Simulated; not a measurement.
Timings for WCu31O16: PBEsol and HSE06

The system is a supercell of composition WCu31O16. A run at the HSE06 level (48 atoms, 1×1×1 shifted k mesh) finished in 30 s, on one NVIDIA GB200 GPU and 8 threads of an Arm Neoverse V2. Every run below took under a minute.

Cell: 48 atoms, edges of 8.445 Å, angles of 90°, 12.55 Å³ per atom. Single point with forces, populations and analysis of states, run with an electronic-structure code. Settings: plane waves to 420 eV with PAW; a 1×1×1 shifted k mesh; spin-polarised; symmetry off. HSE06 took 30 s on one NVIDIA GB200 GPU and 8 threads of an Arm Neoverse V2. Result: gap 1.27 eV, largest force 1.292 eV/Å, net moment 1.00 μB.

At one k point in this cell, the results of HSE06 may be off. The forces show that the atoms are well away from equilibrium.

Starting cell: 48 atoms, edges of 8.445 Å, angles of 90°, 12.55 Å³ per atom. Its atoms' positions may differ from those above. Relaxation of the atoms, run with an electronic-structure code. Further output: populations. Settings: plane waves to 420 eV with PAW; a 1×1×1 shifted k mesh; spin-polarised; symmetry off. PBEsol took 51 s on one NVIDIA GB200 GPU and 8 threads of an Arm Neoverse V2. Result: gap 0.25 eV, net moment 1.00 μB.

The HSE06 run was launched with:
    dft run in.yaml --threads 8 --pin off --max-ram 118750MiB --runs-dir r --events-out ev --progress --plain --backend cuda --devices 0, --max-vram 170GiB

Times are wall-clock times, each measured once on a host shared with other jobs, which makes it rough. Other jobs may have used the GPU too. The times of the program are those of a development build of December 2026. With spin, its times can include a search for a lower state. Gaps lie between the cell's highest filled and lowest empty level on the k mesh. The 1×1×1 mesh is coarse, and a denser one would cost more. Some runs may not have reached the lowest state. The results hold for the settings shown, and need not be converged.
